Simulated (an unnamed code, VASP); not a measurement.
TlGaI6: results and run times by method

The system is a crystal of composition TlGaI6. A relaxation of cell and atoms at the r²SCAN+rVV10 level (8 atoms, 4×4×4 k mesh) finished in 4.1 min in the unnamed code, on 4 threads of an Intel Xeon at 2.5 GHz (Skylake/Cascade Lake).

Starting cell: 8 atoms, space group R-3m, edges of 6.669 Å, angles of 96.5°, 36.30 Å³ per atom. Relaxation of cell and atoms, computed with the unnamed code. Settings: plane waves to 500 eV with PAW; a 4×4×4 k mesh; no spin polarisation. r²SCAN+rVV10 took 4.1 min on 4 threads of an Intel Xeon at 2.5 GHz (Skylake/Cascade Lake). Result: relaxed volume 37.53 Å³/atom, no gap.

The cell is the same as at the start above. Single point with forces and stress, run with VASP 6.6.1. Settings: plane waves to 500 eV with PAW (Ga_d, I, Tl_d); a 4×4×4 k mesh; no spin polarisation; PBEsol. Result: no gap, pressure 0.0 GPa, largest force 0.005 eV/Å.

The r²SCAN+rVV10 run was launched with:
    dft run input.yaml --threads 4 --pin off --max-ram 4608MiB --backend cpu --events-out ev --progress --plain --runs-dir out

Each time is the wall time of a single run on a host shared with other jobs, which makes it rough. The unnamed code was a development build of December 2026, and later builds may differ in speed. Results belong to these settings; their convergence is not shown here.
